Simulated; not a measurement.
# Timings for ZnS: PBE, HSE06 and more

The system is a periodic cell of composition ZnS. A run at the HSE06 level (128 atoms, 1×1×1 shifted k mesh) took 3.1 min, on one NVIDIA H100 GPU and 4 threads of an AMD EPYC 7R13 (Zen 3). Every run below took under five minutes.

Cell: 128 atoms, space group F-43m, edges of 15.397 Å, angles of 60°, 20.16 Å³ per atom. Single points with forces, run with an electronic-structure code. Settings: a 1×1×1 shifted k mesh; no spin polarisation. Hardware for each run: one NVIDIA H100 GPU and 4 threads of an AMD EPYC 7R13 (Zen 3).

| Method | Basis | Gap (eV) | Pressure (GPa) | Largest force (eV/Å) | Wall time | Notes |
| --- | --- | --- | --- | --- | --- | --- |
| PBE | PAW (an earlier set), 420 eV | 2.34 | – | 0.013 | 3.7 s |  |
| r²SCAN | PAW (an earlier set), 500 eV | 2.87 | −2.0 | 0.012 | 4.4 s | also stress |
| HSE06 | PAW (an earlier set), 420 eV | 3.56 | −0.6 | 0.009 | 3.1 min | also stress |

No ratio to PBE is drawn for r²SCAN or HSE06, since the runs differ in settings. From PBE to HSE06 the gap goes from 2.34 to 3.56 eV.

Each time is the wall time of a single run on a shared host, where other jobs can slow it. Other jobs may have used the GPU too. The times of the program are those of a development build of December 2026. Gaps are read on the k mesh, which can miss the band edges. The results hold for the settings shown, and need not be converged.
